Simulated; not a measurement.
# The cost of calculations on C2H4MgO

C2H4MgO has 8 atoms, and is taken here as neutral and with spin multiplicity 1. A run at the CCSD(T)/def2-TZVP level (149 basis functions) finished in 24 s, on 1 thread of an Intel Xeon 6975P-C (Granite Rapids). Every run below took under a minute.

Neighbour distances include: Mg–O 1.94 Å, Mg–C 2.43 to 2.57 Å, C–O 1.31 Å, C–C 1.36 Å. Single points, computed with an electronic-structure code. Each run used 1 thread of an Intel Xeon 6975P-C (Granite Rapids).

| Method | Basis | Energy (hartree) | Correlation energy (hartree) | HOMO–LUMO gap (eV) | Dipole (D) | Wall time | Notes |
| --- | --- | --- | --- | --- | --- | --- | --- |
| PBE0 | def2-TZVPD (185 functions) | −353.69450 | – | 6.20 | 1.01 | 4.5 s | also forces |
| CCSD(T) | def2-TZVP (149 functions) | −353.40490 | −0.81224 | – | – | 24 s | 4 frozen orbitals |

No cost ratio is given, since the runs differ in settings.

Another geometry was used too. Neighbour distances include: Mg–O 1.84 Å, Mg–C 2.28 to 2.41 Å, C–O 1.29 Å, C–C 1.35 Å. Single point, run with an electronic-structure code. Settings: def2-SVP (80 functions); no search from other starts. r²SCAN-D4 took 1.2 s on 1 thread of an Intel Xeon 6975P-C (Granite Rapids). Result: energy −353.60624 hartree.

The CCSD(T)/def2-TZVP run was launched with `dft run input.yaml --threads 1 --pin off --max-ram 2610MiB --events-out events.jsonl --progress --plain --runs-dir runs`.

Each time is the wall time of a single run on a shared host, where other jobs can slow it. The times of the program are those of a development build of December 2026. Unless noted, its times include a search for a lower state from other starts. The results hold for the settings shown, and need not be converged.
